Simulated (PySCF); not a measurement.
# What HCTH407 and PBE0 cost for C5H7F3S

C5H7F3S (SMILES FC(F)(F)CCC1CS1) has 16 atoms, and is taken here as neutral and with spin multiplicity 1. An NMR calculation at the PBE0/pcSseg-1 level (195 basis functions) took 34 s in PySCF, on 1 thread of an Arm Neoverse V2. Every run below took under a minute.

Neighbour distances: C–S 1.80 to 1.81 Å, C–F 1.34 Å, C–C 1.48 to 1.53 Å, C–H 1.08 to 1.09 Å. NMR calculations, computed with PySCF 2.14.0 (with in-house routines). Settings: pcSseg-1 (195 functions); density fitting. Each one ran with 1 thread of an Arm Neoverse V2.
- HCTH407: 39 s; mean C shielding 127.2 ppm, mean H shielding 29.44 ppm, HOMO–LUMO gap 4.70 eV
- PBE0 (also field gradients): 34 s; mean C shielding 131.7 ppm, mean H shielding 29.51 ppm, HOMO–LUMO gap 6.91 eV

No cost ratio is given, since the runs differ in settings.

Each time is the wall time of a single run on a host shared with other jobs, which makes it rough. Results belong to these settings; their convergence is not shown here.
